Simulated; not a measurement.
# How long does CCSD(T) take for CH3BBrClSi?

CH3BBrClSi (SMILES ClBC=[SiH]Br) has 8 atoms, and is taken here as neutral and with spin multiplicity 1. A run at the CCSD(T)/def2-SVP level (111 basis functions) took 12 s, on 2 threads of an Arm Neoverse V2. Every run below took under a minute.

Neighbour distances include: Si–Br 2.21 Å, B–Cl 1.78 Å, Si–C 1.72 Å, B–C 1.51 Å. Single points, run with an electronic-structure code. Each one ran with 2 threads of an Arm Neoverse V2.
- PBE0 (def2-TZVPD, 247 functions; also forces): 13 s; energy −3388.05117 hartree, HOMO–LUMO gap 5.07 eV, dipole 3.35 D
- MP2 (def2-TZVPP, 236 functions; 21 frozen orbitals): 6.6 s; energy −3386.08095 hartree, correlation energy −0.83578 hartree
- CCSD(T) (def2-SVP, 111 functions; 21 frozen orbitals): 12 s; energy −3385.32960 hartree, correlation energy −0.73111 hartree

No ratio to PBE0/def2-TZVPD is drawn for MP2/def2-TZVPP or CCSD(T)/def2-SVP, since the runs differ in settings.

Another geometry was used too. Neighbour distances include: Si–Br 2.21 Å, B–Cl 1.72 Å, Si–C 1.77 Å, B–C 1.51 Å. Single point, run with an electronic-structure code. Settings: def2-SVP (111 functions); no search from other starts. r²SCAN-D4 took 2.0 s on 2 threads of an Arm Neoverse V2. Result: energy −3387.95533 hartree.

The CCSD(T)/def2-SVP run was launched with `dft run input.yaml --threads 2 --pin off --max-ram 4350MiB --events-out events.jsonl --progress --plain --runs-dir runs`.

Each time is the wall time of a single run on a host shared with other jobs, which makes it rough. The times of the program are those of a development build of December 2026. Unless noted, its times include a search for a lower state from other starts. Results belong to these settings; their convergence is not shown here.
